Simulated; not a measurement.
# How long does PBE0 take for C6O6Ru2Se2?

C6O6Ru2Se2 has 16 atoms, and is taken here with a charge of −1 and with spin multiplicity 2. A run at the PBE0-D4/def2-TZVP level (548 basis functions) finished in 20 s, on one NVIDIA H100 GPU and 2 threads of an AMD EPYC 7R13 (Zen 3). Every run below took under five minutes.

Neighbour distances include: Ru–Ru 2.74 Å, Ru–Se 2.55 Å, Se–Se 2.35 Å, Ru–C 1.88 to 1.91 Å. Single points, run with an electronic-structure code. Settings: unrestricted; density fitting; core potential. Each run used one NVIDIA H100 GPU and 2 threads of an AMD EPYC 7R13 (Zen 3).
- PBE-D4 (def2-TZVP, 548 functions; no search from other starts; started from an earlier run): 8.0 s; energy −5672.32201 hartree
- B3LYP (def2-SVPD, 408 functions; also forces): 78 s; energy −5672.30930 hartree
- PBE0-D4 (def2-TZVP, 548 functions; no search from other starts): 20 s; energy −5672.29573 hartree

No ratio to PBE-D4/def2-TZVP is drawn for B3LYP/def2-SVPD or PBE0-D4/def2-TZVP, since the runs differ in settings. The highest filled level lies above zero in at least one run, where the extra charge is then held only by the finite basis.

The PBE0-D4/def2-TZVP run was launched with `dft run in.yaml --threads 2 --pin off --events-out ev --progress --plain --max-ram 32768MiB --backend cuda --devices 0, --max-vram 18GiB`.

Times are wall-clock times, each measured once on a host shared with other jobs, which makes it rough. Other jobs may have used the GPU too. The program was a development build of December 2026, and later builds may differ in speed. Unless noted, its times include a search for a lower state from other starts. The results hold for the settings shown, and need not be converged.
